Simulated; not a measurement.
What HF and r²SCAN cost for SnGeSiH2O

SnGeSiH2O (SMILES [O+]1=[Ge-][SnH]=[SiH]1) has 6 atoms, and is taken here as neutral and with spin multiplicity 1. A run at the r²SCAN-D4/def2-SVP level (100 basis functions) finished in 6.6 s, on 1 thread of an Arm Neoverse N1. Every run below took under ten seconds.

Neighbour distances include: Sn–Ge 2.78 Å, Sn–Si 2.59 Å, Ge–O 1.95 Å, Si–O 1.59 Å. Single points, computed with an electronic-structure code. Each one ran with 1 thread of an Arm Neoverse N1.

Method     Basis                     Energy (hartree)  HOMO–LUMO gap (eV)  Wall time  Notes
r²SCAN-D4  def2-SVP (100 functions)  −2656.81079       0.98                6.6 s      no search from other starts; core potential
HF         STO-3G (61 functions)     −8375.57293       –                   2.9 s

No cost ratio is given, since the runs differ in settings.

The r²SCAN-D4/def2-SVP run was launched with:
    dft run input.yaml --threads 1 --pin off --max-ram 2610MiB --events-out events.jsonl --progress --plain --runs-dir runs

Each time is the wall time of a single run on a shared host, where other jobs can slow it. The times of the program are those of a development build of December 2026. Unless noted, its times include a search for a lower state from other starts. The results hold for the settings shown, and need not be converged.
